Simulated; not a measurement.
# GaSF3: results and run times by method

GaSF3 (SMILES F[S][Ga]([F])[F]) has 5 atoms, and is taken here as neutral and with spin multiplicity 3, which need not be its ground state. A run at the PBE0/def2-TZVPD level (220 basis functions) needed 35 s, on 1 thread of an Intel Xeon at 2.5 GHz (Skylake/Cascade Lake). Every run below took under a minute.

Neighbour distances: Ga–S 2.21 Å, Ga–F 1.74 Å, S–F 1.66 Å. Single point, run with an electronic-structure code. Settings: def2-TZVPD (220 functions); unrestricted. PBE0 took 35 s on 1 thread of an Intel Xeon at 2.5 GHz (Skylake/Cascade Lake). Result: energy −2622.03344 hartree.

Another geometry was used too. Neighbour distances: Ga–S 2.26 Å, Ga–F 1.76 Å, S–F 1.65 Å. Single point, computed with an electronic-structure code. Settings: def2-SVP (92 functions); unrestricted; no search from other starts. r²SCAN-D4 took 7.8 s on 1 thread of an Intel Xeon at 2.5 GHz (Skylake/Cascade Lake). Result: energy −2621.77410 hartree.

The PBE0/def2-TZVPD run was launched with `dft run input.yaml --threads 1 --pin off --max-ram 2610MiB --events-out events.jsonl --progress --plain --runs-dir runs`.

Times are wall-clock times, each measured once on a host shared with other jobs, which makes it rough. The times of the program are those of a development build of December 2026. Unless noted, its times include a search for a lower state from other starts. The results hold for the settings shown, and need not be converged.
